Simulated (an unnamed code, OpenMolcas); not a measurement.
# Timings for GeH2Cl2: CCSD(T) and more

GeH2Cl2 (SMILES [Cl][GeH2][Cl]) has 5 atoms, and is taken here as neutral and with spin multiplicity 3, which need not be its ground state. A run at the CCSD(T)/def2-SVPD level (108 basis functions) took 5.2 min in the unnamed code, on 1 thread of an Arm Neoverse V1.

Neighbour distances: Ge–Cl 2.14 Å, Ge–H 1.53 Å. Single points, computed with the unnamed code. Settings: def2-SVPD (108 functions); unrestricted. Each run used 1 thread of an Arm Neoverse V1.

| Method | Energy (hartree) | Correlation energy (hartree) | Wall time | Notes |
| --- | --- | --- | --- | --- |
| BLYP | −2997.97567 | – | 32 s |  |
| SVWN5 | −2991.80565 | – | 16 s |  |
| r²SCAN | −2997.86114 | – | 78 s |  |
| HF | −2994.81787 | – | 75 s |  |
| B3LYP | −2997.99335 | – | 51 s |  |
| CAM-B3LYP | −2998.04633 | – | 4.2 min |  |
| PBE0 | −2997.34861 | – | 49 s |  |
| MP2 | −2995.33074 | −0.51286 | 75 s | 19 frozen orbitals |
| CCSD(T) | −2995.38376 | −0.56589 | 5.2 min | 19 frozen orbitals |

No ratio to BLYP is drawn for the higher levels, because of different settings or searches for a lower state. MP2 gives 91 % of the correlation energy of CCSD(T).

The geometry is the same as above. Single points, computed with OpenMolcas 26.06. Settings: def2-SVPD (108 functions); unrestricted. Each one ran with 1 thread of an Intel Xeon 6975P-C (Granite Rapids).

| Method | Energy (hartree) | Dipole (D) |
| --- | --- | --- |
| PBE | −2997.23736 | 0.71 |
| r²SCAN | −2997.86107 | 0.77 |
| HF | −2994.78343 | 1.14 |
| B3LYP | −2997.99334 | 0.80 |

The CCSD(T) run was launched with `dft run job.yaml --threads 1 --pin off --max-ram 3480MiB --events-out events.jsonl --progress --plain --runs-dir runs`.

Times are wall-clock times, each measured once on a shared host, where other jobs can slow it. The times of the unnamed code are those of a development build of December 2026. Unless noted, its times include a search for a lower state from other starts. The results hold for the settings shown, and need not be converged.
